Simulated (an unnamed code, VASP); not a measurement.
# How long does HSE06 take for Ca7Ti8O23?

The system is a supercell of composition Ca7Ti8O23. A run at the HSE06 level (38 atoms, 1×1×1 shifted k mesh) finished in 67 s in the unnamed code, on 8 threads of an Intel Xeon 6975P-C (Granite Rapids).

Cell: 38 atoms, edges of 7.683 Å, angles of 90°, 11.93 Å³ per atom. Single point with forces, populations and analysis of states, computed with the unnamed code. Settings: plane waves to 420 eV with PAW; a 1×1×1 shifted k mesh; no spin polarisation; symmetry off. HSE06 took 67 s on 8 threads of an Intel Xeon 6975P-C (Granite Rapids). Result: gap 4.42 eV, largest force 0.272 eV/Å.

The cell is the same as above. Single point with forces and stress, run with VASP 6.6.1. Settings: plane waves to 520 eV with PAW (Ca_sv, O, Ti_sv); a 1×1×1 shifted k mesh; no spin polarisation; symmetry off; PBEsol. Result: gap 2.78 eV, pressure −3.4 GPa, largest force 0.128 eV/Å.

The HSE06 run was launched with `dft run in.yaml --threads 8 --pin off --max-ram 13300MiB --runs-dir r --events-out ev --progress --plain`.

Times are wall-clock times, each measured once on a shared host, where other jobs can slow it. The times of the unnamed code are those of a development build of December 2026. Gaps lie between the cell's highest filled and lowest empty level on the k mesh. The 1×1×1 mesh is coarse, and a denser one would cost more. The results hold for the settings shown, and need not be converged.
